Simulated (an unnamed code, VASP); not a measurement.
# The cost of calculations on CuTlO2

The system is a crystal of composition CuTlO2. A relaxation of cell and atoms at the r²SCAN+rVV10 level (8 atoms, 6×4×4 k mesh) finished in 2.9 min in the unnamed code, on 4 threads of an Arm Neoverse V2.

Starting cell: 8 atoms, space group Pmc2_1, edges of 3.589, 5.826 and 5.514 Å, angles of 90°, 14.41 Å³ per atom. Relaxation of cell and atoms, computed with the unnamed code. Settings: plane waves to 500 eV with PAW; a 6×4×4 k mesh; no spin polarisation. r²SCAN+rVV10 took 2.9 min on 4 threads of an Arm Neoverse V2. Result: relaxed volume 14.27 Å³/atom, no gap.

The cell is the same as at the start above. Single point with forces, stress and fields on a grid, computed with VASP 6.6.1. Settings: plane waves to 600 eV with PAW (Cu, O, Tl_d); an 8×4×4 k mesh; no spin polarisation; PBEsol. Result: no gap, pressure 0.2 GPa, largest force 0.035 eV/Å.

The r²SCAN+rVV10 run was launched with `dft run input.yaml --threads 4 --pin off --max-ram 4608MiB --backend cpu --events-out ev --progress --plain --runs-dir out`.

Each time is the wall time of a single run on a host shared with other jobs, which makes it rough. The times of the unnamed code are those of a development build of December 2026. Results belong to these settings; their convergence is not shown here.
